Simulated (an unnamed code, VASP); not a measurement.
Timings for Si48CH19Cl: PBE, HSE06 and more

The system is a slab of composition Si48CH19Cl. A run at the HSE06-D3(BJ) level (69 atoms, 1×1×1 k mesh) finished in 31 s in the unnamed code, on one NVIDIA H100 GPU and 4 threads of an AMD EPYC 7R13 (Zen 3).

Cell: 69 atoms, edges of 10.862, 10.862 and 23.428 Å, angles of 90°. Single points, computed with the unnamed code. Settings: a 1×1×1 k mesh; no spin polarisation. Hardware for each run: one NVIDIA H100 GPU and 4 threads of an AMD EPYC 7R13 (Zen 3).

Method        Basis        Gap (eV)  Largest force (eV/Å)  Wall time  Notes
LDA           PAW, 420 eV  0.49      0.437                 22 s       also forces
PBE           PAW, 420 eV  0.52      0.384                 6.2 s      also forces
r²SCAN        PAW, 500 eV  0.60      0.492                 37 s       also forces
HSE06-D3(BJ)  PAW, 420 eV  0.92      –                     31 s

No ratio to PBE is drawn for r²SCAN or HSE06-D3(BJ), since the runs differ in settings. From PBE to HSE06-D3(BJ) the gap goes from 0.52 to 0.92 eV. A busy host probably lengthened the runs of LDA, r²SCAN and HSE06-D3(BJ).

Cell: 69 atoms, edges of 10.862, 10.862 and 23.428 Å, angles of 90°. Its atoms' positions may differ from those above. Single points with forces and stress, run with VASP 6.6.1. Settings: plane waves to 400 eV with PAW (C, Cl, H, Si); a 1×1×1 k mesh; no spin polarisation; symmetry off. Each run used one NVIDIA H100 GPU and 1 MPI rank on an AMD EPYC 7R13 (Zen 3).

Method        Gap (eV)  Largest force (eV/Å)  Notes
PBE           –         0.373
r²SCAN+rVV10  0.63      0.477
HSE06-D3(BJ)  1.03      0.580                 PRECFOCK = Fast

HSE06-D3(BJ) includes a first step with PBE.

Each step of the HSE06-D3(BJ) (VASP) run was launched with:
    mpirun -np 1 vasp_gam > vasp.out

Times are wall-clock times, each measured once on a host shared with other jobs, which makes it rough. Other jobs may have used the GPU too. The times of the unnamed code are those of a development build of December 2026. Gaps lie between the cell's highest filled and lowest empty level on the k mesh. Results belong to these settings; their convergence is not shown here.
